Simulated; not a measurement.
# K2Bi at 11 levels of theory: results, times and hardware

K2Bi has 3 atoms, and is taken here with a charge of −1 and with spin multiplicity 1. A run at the CCSD(T)/def2-TZVPPD level (128 basis functions) took 35 s, on 4 threads of an Arm Neoverse V1, building on an earlier run. Every run below took under a minute.

Neighbour distances: K–Bi 3.30 Å, K–K 4.66 Å. Single points, run with an electronic-structure code. Settings: core potential. Each run used 4 threads of an Arm Neoverse V1.

| Method | Basis | Energy (hartree) | Correlation energy (hartree) | HOMO–LUMO gap (eV) | Wall time | Notes |
| --- | --- | --- | --- | --- | --- | --- |
| PBE-D4 | def2-TZVPD (128 functions) | −1414.13172 | – | 0.13 | 1.5 s | no search from other starts; started from an earlier run |
| revPBE-D4 | def2-TZVPD (128 functions) | −1414.40982 | – | 0.13 | 1.5 s | no search from other starts; started from an earlier run |
| B97M-V | def2-TZVPD (128 functions) | −1414.21663 | – | 0.15 | 6.5 s | no search from other starts; started from an earlier run |
| r²SCAN-D3(BJ) | def2-TZVP (116 functions) | −1414.55115 | – | – | 3.3 s | no search from other starts |
| CAM-B3LYP-D4 | def2-TZVPD (128 functions) | −1414.53652 | – | 2.38 | 3.8 s | no search from other starts; started from an earlier run |
| PBE0-D4 | def2-TZVPD (128 functions) | −1414.19138 | – | 1.02 | 9.5 s | started from an earlier run |
| ωB97X-V | def2-TZVPD (128 functions) | −1414.31114 | – | 3.44 | 18 s | no search from other starts; started from an earlier run |
| B2PLYP | def2-TZVPD (128 functions) | −1414.00915 | – | – | 4.0 s | 14 frozen orbitals; no search from other starts; started from an earlier run |
| MP2 | def2-TZVPD (128 functions) | −1412.67536 | −0.79590 | – | 5.5 s | 14 frozen orbitals; no search from other starts; started from an earlier run |
| RPA@PBE | def2-TZVPD (128 functions) | −1412.95212 | −1.10148 | – | 6.0 s | 14 frozen orbitals; no search from other starts; started from an earlier run |
| CCSD(T) | def2-TZVPPD (128 functions) | −1412.69074 | −0.81128 | – | 35 s | 14 frozen orbitals; no search from other starts; started from an earlier run |

No ratio to PBE-D4/def2-TZVPD is drawn for the higher levels, because of different settings or a start from an earlier run. The highest filled level lies above zero in at least one run, where the extra charge is then held only by the finite basis. The T1 diagnostic reaches 0.048, so coupled cluster is less dependable here than usual.

The CCSD(T)/def2-TZVPPD run was launched with `dft run in.yaml --threads 4 --pin off --events-out ev --progress --plain --max-ram 3916MiB`.

Each time is the wall time of a single run on a shared host, where other jobs can slow it. The program was a development build of December 2026, and later builds may differ in speed. Unless noted, its times include a search for a lower state from other starts. Results belong to these settings; their convergence is not shown here.
